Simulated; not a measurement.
# AlGeSiH6 at 3 levels of theory: results, times and hardware

AlGeSiH6 has 9 atoms, and is taken here with a charge of +1 and with spin multiplicity 1. A run at the CCSD(T)/def2-TZVP level (158 basis functions) needed 8.7 s, on 2 threads of an Intel Xeon 6975P-C (Granite Rapids). Every run below took under ten seconds.

Neighbour distances include: Al–Ge 2.46 Å, Al–Si 2.45 Å, Ge–H 1.73 Å, Si–H 1.49 Å. Single points, computed with an electronic-structure code. Each run used 2 threads of an Intel Xeon 6975P-C (Granite Rapids).
- PBE0 (def2-TZVPD, 194 functions; also forces): 3.3 s; energy −2611.76984 hartree, HOMO–LUMO gap 6.06 eV
- CCSD(T) (def2-TZVP, 158 functions; 19 frozen orbitals): 8.7 s; energy −2609.95909 hartree, correlation energy −0.49576 hartree

No cost ratio is given, since the runs differ in settings.

Another geometry was used too. Neighbour distances include: Al–Ge 2.63 Å, Al–Si 2.42 Å, Ge–H 1.84 Å, Si–H 1.48 Å. Single point, run with an electronic-structure code. Settings: def2-SVP (98 functions); no search from other starts. r²SCAN-D4 took 0.76 s on 2 threads of an Intel Xeon 6975P-C (Granite Rapids). Result: energy −2611.74993 hartree, HOMO–LUMO gap 4.72 eV.

The CCSD(T)/def2-TZVP run was launched with `dft run input.yaml --threads 2 --pin off --max-ram 4350MiB --events-out events.jsonl --progress --plain --runs-dir runs`.

Times are wall-clock times, each measured once on a shared host, where other jobs can slow it. The times of the program are those of a development build of December 2026. Unless noted, its times include a search for a lower state from other starts. The results hold for the settings shown, and need not be converged.
